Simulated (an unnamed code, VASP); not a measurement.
# The cost of calculations on CdPbF6

The system is a crystal of composition CdPbF6. A relaxation of cell and atoms at the r²SCAN+rVV10 level (8 atoms, 6×6×4 k mesh) needed 65 s in the unnamed code, on 4 threads of an Arm Neoverse V2.

Starting cell: 8 atoms, space group P4/mmm, edges of 4.278, 4.278 and 8.765 Å, angles of 90°, 20.05 Å³ per atom. Relaxation of cell and atoms, run with the unnamed code. Further output: fields on a grid. Settings: plane waves to 500 eV with PAW; a 6×6×4 k mesh; no spin polarisation. r²SCAN+rVV10 took 65 s on 4 threads of an Arm Neoverse V2. Result: relaxed volume 19.83 Å³/atom, no gap.

The cell is the same as at the start above. Single point with forces, stress and fields on a grid, run with VASP 6.6.1. Settings: plane waves to 600 eV with PAW (Cd, F, Pb_d); a 6×6×4 k mesh; no spin polarisation; PBEsol. Result: no gap, pressure 0.3 GPa, largest force 0.065 eV/Å.

The r²SCAN+rVV10 run was launched with `dft run input.yaml --threads 4 --pin off --max-ram 4608MiB --backend cpu --events-out ev --progress --plain --runs-dir out`.

Each time is the wall time of a single run on a shared host, where other jobs can slow it. The unnamed code was a development build of December 2026, and later builds may differ in speed. The results hold for the settings shown, and need not be converged.
